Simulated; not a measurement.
# Timings for CH6ClGaSn: HF and r²SCAN

CH6ClGaSn (SMILES [CH3][GaH-]([Cl])[SnH2+]) has 10 atoms, and is taken here as neutral and with spin multiplicity 1. A run at the r²SCAN-D4/def2-SVP level (120 basis functions) needed 1.2 s, on 2 threads of an Intel Xeon 6975P-C (Granite Rapids). Every run below took under ten seconds.

Neighbour distances include: Ga–Sn 3.18 Å, Ga–Cl 2.09 Å, Ga–C 2.03 Å, Sn–H 1.80 to 1.81 Å. Single points, run with an electronic-structure code. Hardware for each run: 2 threads of an Intel Xeon 6975P-C (Granite Rapids).

| Method | Basis | Energy (hartree) | HOMO–LUMO gap (eV) | Wall time | Notes |
| --- | --- | --- | --- | --- | --- |
| r²SCAN-D4 | def2-SVP (120 functions) | −2640.66720 | 2.39 | 1.2 s | no search from other starts; core potential |
| HF | STO-3G (65 functions) | −8359.66493 | – | 0.58 s |  |

No cost ratio is given, since the runs differ in settings.

The r²SCAN-D4/def2-SVP run was launched with `dft run input.yaml --threads 2 --pin off --max-ram 4350MiB --events-out events.jsonl --progress --plain --runs-dir runs`.

Each time is the wall time of a single run on a shared host, where other jobs can slow it. The program was a development build of December 2026, and later builds may differ in speed. Unless noted, its times include a search for a lower state from other starts. Results belong to these settings; their convergence is not shown here.
